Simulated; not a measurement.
Timings for AsH3Se: PBE, CCSDT(Q) and more

AsH3Se has 5 atoms, and is taken here with a charge of +1 and with spin multiplicity 4, which need not be its ground state. A run at the CCSDT(Q)/cc-pVDZ level (69 basis functions) finished in 95 s, on 1 thread of an Intel Xeon at 2.5 GHz. Every run below took under five minutes.

Neighbour distances: As–Se 2.66 Å, Se–H 1.47 Å, As–H 1.51 to 1.56 Å. Single points, computed with an electronic-structure code. Each run used 1 thread of an Intel Xeon at 2.5 GHz.

Method    Basis                   Energy (hartree)  Correlation energy (hartree)  Wall time  Notes
PBE       cc-pVDZ (69 functions)  −4638.06750       –                             12 s       unrestricted
r²SCAN    cc-pVDZ (69 functions)  −4638.74737       –                             11 s       unrestricted
HF        cc-pVDZ (69 functions)  −4635.38173       –                             6.0 s      unrestricted
B3LYP     cc-pVDZ (69 functions)  −4638.84784       –                             9.0 s      unrestricted
PBE0      cc-pVDZ (69 functions)  −4638.21222       –                             9.0 s      unrestricted
ωB97M-V   cc-pVDZ (69 functions)  −4638.49257       –                             30 s       unrestricted
B2PLYP    cc-pVDZ (69 functions)  −4637.91571       –                             9.5 s      28 frozen orbitals; unrestricted
MP2       6-31G* (76 functions)   −4635.00877       −0.18004                      40 s       28 frozen orbitals; restricted open-shell; also forces
RPA@PBE   cc-pVDZ (69 functions)  −4635.72486       −0.37613                      15 s       28 frozen orbitals; unrestricted
CCSD(T)   cc-pVDZ (69 functions)  −4635.61434       −0.23261                      16 s       28 frozen orbitals; unrestricted
CCSDT(Q)  cc-pVDZ (69 functions)  −4635.61570       −0.23397                      95 s       28 frozen orbitals; unrestricted

No ratio to PBE/cc-pVDZ is drawn for the higher levels, because of different settings or searches for a lower state. CCSDT(Q)/cc-pVDZ lies 1.36 millihartree below CCSD(T)/cc-pVDZ.

The CCSDT(Q)/cc-pVDZ run was launched with:
    dft run in.yaml --threads 1 --pin off --events-out ev --progress --plain --max-ram 2393MiB

Each time is the wall time of a single run on a host shared with other jobs, which makes it rough. The program was a development build of December 2026, and later builds may differ in speed. Unless noted, its times include a search for a lower state from other starts. Results belong to these settings; their convergence is not shown here.
